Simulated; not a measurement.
# How long does r²SCAN take for C2H7LiO2Sn?

C2H7LiO2Sn has 13 atoms, and is taken here as neutral and with spin multiplicity 1. A run at the r²SCAN-D4/def2-SVP level (126 basis functions) needed 6.9 s, on 2 threads of an Intel Xeon at 2.5 GHz (Skylake/Cascade Lake). Every run below took under ten seconds.

Neighbour distances include: Sn–O 2.41 Å, C–O 1.36 to 1.46 Å, C–C 1.52 Å, Li–O 1.70 to 1.83 Å. Single points, run with an electronic-structure code. Each one ran with 2 threads of an Intel Xeon at 2.5 GHz (Skylake/Cascade Lake).

| Method | Basis | Energy (hartree) | Wall time | Notes |
| --- | --- | --- | --- | --- |
| r²SCAN-D4 | def2-SVP (126 functions) | −452.50357 | 6.9 s | no search from other starts; core potential |
| HF | STO-3G (59 functions) | −6197.22110 | 2.6 s |  |

No ratio is drawn from the two times, since the runs differ in settings.

The r²SCAN-D4/def2-SVP run was launched with `dft run input.yaml --threads 2 --pin off --max-ram 4350MiB --events-out events.jsonl --progress --plain --runs-dir runs`.

Each time is the wall time of a single run on a host shared with other jobs, which makes it rough. The times of the program are those of a development build of December 2026. Unless noted, its times include a search for a lower state from other starts. The results hold for the settings shown, and need not be converged.
